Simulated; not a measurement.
# C4H4BNOS at 3 levels of theory: results, times and hardware

C4H4BNOS (SMILES Bc1ncc(C=O)s1) has 12 atoms, and is taken here as neutral and with spin multiplicity 1. A run at the CCSD(T)/def2-SVP level (136 basis functions) finished in 21 s, on 2 threads of an Intel Xeon 6975P-C (Granite Rapids).

Neighbour distances include: C–S 1.71 to 1.74 Å, C–O 1.20 Å, C–N 1.32 to 1.34 Å, C–C 1.39 to 1.47 Å. Single points, computed with an electronic-structure code. Each one ran with 2 threads of an Intel Xeon 6975P-C (Granite Rapids).
- MP2 (def2-TZVPP, 315 functions; 12 frozen orbitals): 15 s; energy −706.73545 hartree, correlation energy −1.31819 hartree
- CCSD(T) (def2-SVP, 136 functions; 12 frozen orbitals): 21 s; energy −706.07610 hartree, correlation energy −1.15261 hartree

No cost ratio is given, since the runs differ in settings.

Another geometry was used too. Neighbour distances include: C–S 1.72 to 1.76 Å, C–O 1.20 Å, C–N 1.31 to 1.33 Å, C–C 1.39 to 1.45 Å. Single point, computed with an electronic-structure code. Settings: def2-SVP (136 functions); no search from other starts. r²SCAN-D4 took 2.4 s on 2 threads of an Intel Xeon 6975P-C (Granite Rapids). Result: energy −707.26044 hartree, HOMO–LUMO gap 2.55 eV.

The CCSD(T)/def2-SVP run was launched with `dft run input.yaml --threads 2 --pin off --max-ram 5220MiB --events-out events.jsonl --progress --plain --runs-dir runs`.

Each time is the wall time of a single run on a host shared with other jobs, which makes it rough. The program was a development build of December 2026, and later builds may differ in speed. Unless noted, its times include a search for a lower state from other starts. The results hold for the settings shown, and need not be converged.
